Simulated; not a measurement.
# FeGa31As32: results and run times by method

The system is a supercell of composition FeGa31As32 with a charge of −2 per cell. A run at the HSE06 level (64 atoms, 1×1×1 shifted k mesh) needed 98 s, on one NVIDIA H100 GPU and 11 threads of an AMD EPYC 7R13 (Zen 3). Every run below took under five minutes.

Cell: 64 atoms, edges of 11.320 Å, angles of 90°, 22.67 Å³ per atom. Single points with forces, populations and analysis of states, computed with an electronic-structure code. Settings: a 1×1×1 shifted k mesh; spin-polarised; symmetry off. Each run used one NVIDIA H100 GPU and 11 threads of an AMD EPYC 7R13 (Zen 3).

| Method | Basis | Gap (eV) | Largest force (eV/Å) | Net moment (μB) | Wall time | Notes |
| --- | --- | --- | --- | --- | --- | --- |
| r²SCAN | PAW, 500 eV | 0.67 | 0.556 | 3.00 | 15 s | also fields on a grid |
| HSE06 | PAW, 420 eV | – | 0.875 | – | 98 s |  |

No cost ratio is given, since the runs differ in settings. At one k point in this cell, the results of HSE06 may be off. The forces show that the atoms are well away from equilibrium.

The HSE06 run was launched with `dft run in.yaml --threads 11 --pin off --max-ram 161500MiB --runs-dir r --events-out ev --progress --plain --backend cuda --devices 0, --max-vram 75GiB`.

Times are wall-clock times, each measured once on a shared host, where other jobs can slow it. Other jobs may have used the GPU too. The times of the program are those of a development build of December 2026. With spin, its times can include a search for a lower state. Gaps lie between the cell's highest filled and lowest empty level on the k mesh. Results belong to these settings; their convergence is not shown here.
